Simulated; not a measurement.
# Timings for C4H8BF3: r²SCAN, CCSD(T) and more

C4H8BF3 (SMILES CC(F)C(C)B(F)F) has 16 atoms, and is taken here as neutral and with spin multiplicity 1. A run at the CCSD(T)/def2-SVP level (152 basis functions) finished in 27 s, on 4 threads of an Intel Xeon Platinum 8375C (Ice Lake). Every run below took under a minute.

Neighbour distances include: C–F 1.41 Å, B–F 1.33 to 1.34 Å, C–C 1.52 to 1.54 Å, B–C 1.58 Å. Single points, computed with an electronic-structure code. Each one ran with 4 threads of an Intel Xeon Platinum 8375C (Ice Lake).
- MP2 (def2-TZVPP, 360 functions; 8 frozen orbitals): 6.9 s; energy −481.00147 hartree, correlation energy −1.53085 hartree
- CCSD(T) (def2-SVP, 152 functions; 8 frozen orbitals): 27 s; energy −480.19130 hartree, correlation energy −1.29132 hartree

No cost ratio is given, since the runs differ in settings.

Another geometry was used too. Neighbour distances include: C–F 1.39 Å, B–F 1.31 to 1.32 Å, C–C 1.52 to 1.54 Å, B–C 1.60 Å. Single point, computed with an electronic-structure code. Settings: def2-SVP (152 functions); no search from other starts. r²SCAN-D4 took 1.3 s on 4 threads of an Intel Xeon Platinum 8375C (Ice Lake). Result: energy −481.15215 hartree.

The CCSD(T)/def2-SVP run was launched with `dft run input.yaml --threads 4 --pin off --max-ram 7830MiB --events-out events.jsonl --progress --plain --runs-dir runs`.

Each time is the wall time of a single run on a host shared with other jobs, which makes it rough. The program was a development build of December 2026, and later builds may differ in speed. Unless noted, its times include a search for a lower state from other starts. The results hold for the settings shown, and need not be converged.
